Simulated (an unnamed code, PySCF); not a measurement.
# CH4ClSi: results and run times by method

CH4ClSi (SMILES [CH2][SiH2]Cl) has 7 atoms, and is taken here as neutral and with spin multiplicity 2. A run at the CCSD(T)/cc-pVDZ-DK level (70 basis functions) took 15 s in PySCF, on 1 thread of an Intel Xeon 6975P-C (Granite Rapids).

Neighbour distances: Si–Cl 2.07 Å, Si–C 1.83 Å, Si–H 1.48 Å, C–H 1.09 Å. Single points, run with PySCF 2.14.0.

| Method | Basis | Energy (hartree) | Correlation energy (hartree) | Dipole (D) | Wall time | Hardware | Notes |
| --- | --- | --- | --- | --- | --- | --- | --- |
| HF | def2-SVP (70 functions) | −788.37527 | – | 2.03 | 3.3 s | 1 thread, Arm Neoverse V1 | unrestricted; also forces |
| B3LYP | 6-31G* (61 functions) | −790.19094 | – | 2.20 | 26 s | 1 thread, Arm Neoverse V1 | unrestricted; Cartesian functions; also forces |
| PBE0 | def2-SVP (70 functions) | −789.59940 | – | 1.83 | 30 s | 1 thread, Arm Neoverse V1 | unrestricted; also forces |
| TPSSh | def2-SVP (70 functions) | −789.96946 | – | 1.81 | 57 s | 1 thread, Arm Neoverse V1 | unrestricted; also forces |
| B2PLYP | cc-pVDZ (70 functions) | −789.86475 | – | – | 23 s | 1 thread, Arm Neoverse V1 | 11 frozen orbitals; unrestricted |
| MP2 | 6-31G (43 functions) | −788.67215 | −0.16124 | – | 4.5 s | 1 thread, Arm Neoverse V1 | 11 frozen orbitals; unrestricted; also forces |
| CCSD(T) | cc-pVDZ-DK (70 functions) | −791.07037 | −0.40697 | – | 15 s | 1 thread, Intel Xeon 6975P-C (Granite Rapids) | 11 frozen orbitals; restricted open-shell; sfX2C |

At the same numerical settings on the same kind of machine, PBE0/def2-SVP took about 9.0 times as long as HF/def2-SVP. No ratio to HF/def2-SVP is drawn for some of the others, since the runs differ in hardware or settings.

Another geometry was used too. Neighbour distances: Si–Cl 2.02 Å, Si–C 1.84 Å, Si–H 1.46 to 1.47 Å, C–H 1.08 Å. Single point, computed with the unnamed code. Settings: def2-SVP (70 functions); unrestricted; no search from other starts. r²SCAN-D4 result: energy −789.84452 hartree.

The CCSD(T)/cc-pVDZ-DK run was launched with `OMP_NUM_THREADS=1 python input.py`.

Times are wall-clock times, each measured once on a host shared with other jobs, which makes it rough. Results belong to these settings; their convergence is not shown here.
